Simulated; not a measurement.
What PBE and r²SCAN cost for Zn4O

The system is a crystal of composition Zn4O. A run at the r²SCAN level (5 atoms, 12×12×12 k mesh) took 29 s, on 1 thread of an Intel Xeon 6975P-C (Granite Rapids). Every run below took under five minutes.

Cell: 5 atoms, space group R-3m, edges of 8.981 Å, angles of 19.1°, 13.58 Å³ per atom. Single points with forces and stress, computed with an electronic-structure code. Settings: a 12×12×12 k mesh; no spin polarisation. Each run used 1 thread of an Intel Xeon 6975P-C (Granite Rapids).

Method  Basis        Gap (eV)  Pressure (GPa)  Largest force (eV/Å)  Wall time  Notes
PBE     PAW, 420 eV  none      0.0             0.001                 74 s       also bands on a path, DOS, Bader charges, populations and fields on a grid
r²SCAN  PAW, 500 eV  none      −4.7            0.221                 29 s

No ratio is drawn from the two times, since the runs differ in settings.

The r²SCAN run was launched with:
    dft run input.yaml --threads 1 --pin off --max-ram 2560MiB --backend cpu --events-out ev --progress --plain --runs-dir out

Times are wall-clock times, each measured once on a host shared with other jobs, which makes it rough. The times of the program are those of a development build of December 2026. Results belong to these settings; their convergence is not shown here.
